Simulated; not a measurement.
# The cost of calculations on In3Ge

The system is a crystal of composition In3Ge. A relaxation of cell and atoms at the r²SCAN level (8 atoms, 6×6×8 k mesh) took 3.9 min, on 1 thread of a virtual AMD Turin (Zen 5). Every run below took under five minutes.

Starting cell: 8 atoms, space group P6_3/mmc, edges of 6.669, 6.669 and 5.298 Å, angles of 90°, 90° and 120°, 25.51 Å³ per atom. Relaxations of cell and atoms, computed with an electronic-structure code. Settings: a 6×6×8 k mesh; no spin polarisation.

| Method | Basis | Relaxed volume (Å³/atom) | Gap (eV) | Wall time | Hardware |
| --- | --- | --- | --- | --- | --- |
| PBE | PAW, 420 eV | 25.30 | none | 2.8 min | 1 thread, Arm Neoverse V1 |
| r²SCAN | PAW, 500 eV | 24.34 | none | 3.9 min | 1 thread, virtual AMD Turin (Zen 5) |

No ratio is drawn from the two times, since the runs differ in hardware and settings.

The r²SCAN run was launched with `dft run input.yaml --threads 1 --pin off --max-ram 3072MiB --backend cpu --events-out ev --progress --plain --runs-dir out`.

Each time is the wall time of a single run on a host shared with other jobs, which makes it rough. The times of the program are those of a development build of December 2026. The results hold for the settings shown, and need not be converged.
